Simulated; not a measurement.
The cost of calculations on Zr27C3NH9O54

The system is a slab of composition Zr27C3NH9O54. A run at the HSE06-D3(BJ) level (94 atoms, 1×1×1 k mesh) finished in 4.7 min, on 8 threads of an Arm Neoverse V1.

Cell: 94 atoms, edges of 10.798, 10.798 and 22.847 Å, angles of 90°, 90° and 60°. Single points, computed with an electronic-structure code. Settings: a 1×1×1 k mesh; no spin polarisation.

Method        Basis        Gap (eV)  Largest force (eV/Å)  Wall time  Hardware                                            Notes
PBE           PAW, 420 eV  3.76      0.681                 2.3 s      1 × NVIDIA H100 + 4 threads, AMD EPYC 7R13 (Zen 3)  also forces
r²SCAN        PAW, 500 eV  4.25      0.596                 5.1 s      1 × NVIDIA H100 + 4 threads, AMD EPYC 7R13 (Zen 3)  also forces
HSE06-D3(BJ)  PAW, 420 eV  5.36      –                     4.7 min    8 threads, Arm Neoverse V1
HSE06-D3(BJ)  PAW, 420 eV  5.36      –                     11 s       1 × NVIDIA H100 + 4 threads, AMD EPYC 7R13 (Zen 3)

No ratio to PBE is drawn for r²SCAN, HSE06-D3(BJ) (CPU) or HSE06-D3(BJ) (GPU), since the runs differ in hardware or settings. From PBE to HSE06-D3(BJ) (CPU) the gap goes from 3.76 to 5.36 eV. The forces show that the atoms are well away from equilibrium.

The HSE06-D3(BJ) (CPU) run was launched with:
    dft run input.yaml --threads 8 --pin off --max-ram 15360MiB --backend cpu --events-out ev --progress --plain --runs-dir out

Times are wall-clock times, each measured once on a host shared with other jobs, which makes it rough. Other jobs may have used the GPU too. The times of the program are those of a development build of December 2026. Gaps lie between the cell's highest filled and lowest empty level on the k mesh. Results belong to these settings; their convergence is not shown here.
